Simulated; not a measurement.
# How long does CCSD(T) take for CH3O2?

CH3O2 (SMILES O[CH]O) has 6 atoms, and is taken here as neutral and with spin multiplicity 2. A run at the CCSD(T)/def2-TZVP level (111 basis functions) took 44 s, on 1 thread of an Arm Neoverse V2.

Neighbour distances at the start: C–O 1.35 to 1.37 Å, O–H 0.96 Å, C–H 1.09 Å. Geometry optimisations, run with an electronic-structure code. Settings: def2-TZVPP (135 functions); unrestricted.
- PBE-D4: 9.9 s on 2 threads of a virtual AMD Turin (Zen 5); energy −190.17179 hartree, dipole 1.47 D
- r²SCAN-D4: 21 s on 2 threads of a virtual AMD Turin (Zen 5); energy −190.28174 hartree, dipole 1.53 D
- B3LYP-D4: 16 s on 2 threads of a virtual AMD Turin (Zen 5); energy −190.38302 hartree, dipole 1.53 D
- B2PLYP (3 frozen orbitals): 48 s on 2 threads of a virtual AMD Turin (Zen 5); energy −190.24285 hartree
- MP2 (3 frozen orbitals): 23 s on 2 threads of an Arm Neoverse V2; energy −189.99403 hartree, correlation energy −0.62337 hartree

No ratio to PBE-D4 is drawn for the higher levels, because of different hardware or settings or possibly different numbers of steps.

Another geometry was used too. Neighbour distances: C–O 1.35 to 1.37 Å, O–H 0.96 to 0.97 Å, C–H 1.10 Å. Single point, computed with an electronic-structure code. Settings: def2-TZVP (111 functions); unrestricted. CCSD(T) (3 frozen orbitals) took 44 s on 1 thread of an Arm Neoverse V2. Result: energy −190.01982 hartree, correlation energy −0.65281 hartree.

The CCSD(T)/def2-TZVP run was launched with `dft run input.yaml --threads 1 --pin off --max-ram 2610MiB --events-out events.jsonl --progress --plain --runs-dir runs`.

Each time is the wall time of a single run on a shared host, where other jobs can slow it. The program was a development build of December 2026, and later builds may differ in speed. Unless noted, its times include a search for a lower state from other starts. The results hold for the settings shown, and need not be converged.
